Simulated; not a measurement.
# What r²SCAN and CCSD(T) cost for C4H8OSeSi

C4H8OSeSi (SMILES C#C[SiH](O)[Se]CC) has 15 atoms, and is taken here as neutral and with spin multiplicity 1. A run at the CCSD(T)/def2-SVP level (160 basis functions) took 53 s, on 4 threads of an Arm Neoverse V1.

Neighbour distances include: Si–Se 2.30 Å, C–Se 1.99 Å, Si–O 1.68 Å, Si–C 1.84 Å. Single points, computed with an electronic-structure code. Each one ran with 4 threads of an Arm Neoverse V1.

| Method | Basis | Energy (hartree) | Correlation energy (hartree) | Wall time | Notes |
| --- | --- | --- | --- | --- | --- |
| MP2 | def2-TZVPP (357 functions) | −2921.18565 | −1.29021 | 14 s | 19 frozen orbitals |
| CCSD(T) | def2-SVP (160 functions) | −2920.36741 | −1.14858 | 53 s | 19 frozen orbitals |

No cost ratio is given, since the runs differ in settings.

Another geometry was used too. Neighbour distances include: Si–Se 2.30 Å, C–Se 1.98 Å, Si–O 1.62 Å, Si–C 1.86 Å. Single point, computed with an electronic-structure code. Settings: def2-SVP (160 functions); no search from other starts. r²SCAN-D4 took 2.1 s on 4 threads of an Arm Neoverse V1. Result: energy −2922.79207 hartree.

The CCSD(T)/def2-SVP run was launched with `dft run input.yaml --threads 4 --pin off --max-ram 7830MiB --events-out events.jsonl --progress --plain --runs-dir runs`.

Times are wall-clock times, each measured once on a host shared with other jobs, which makes it rough. The times of the program are those of a development build of December 2026. Unless noted, its times include a search for a lower state from other starts. The results hold for the settings shown, and need not be converged.
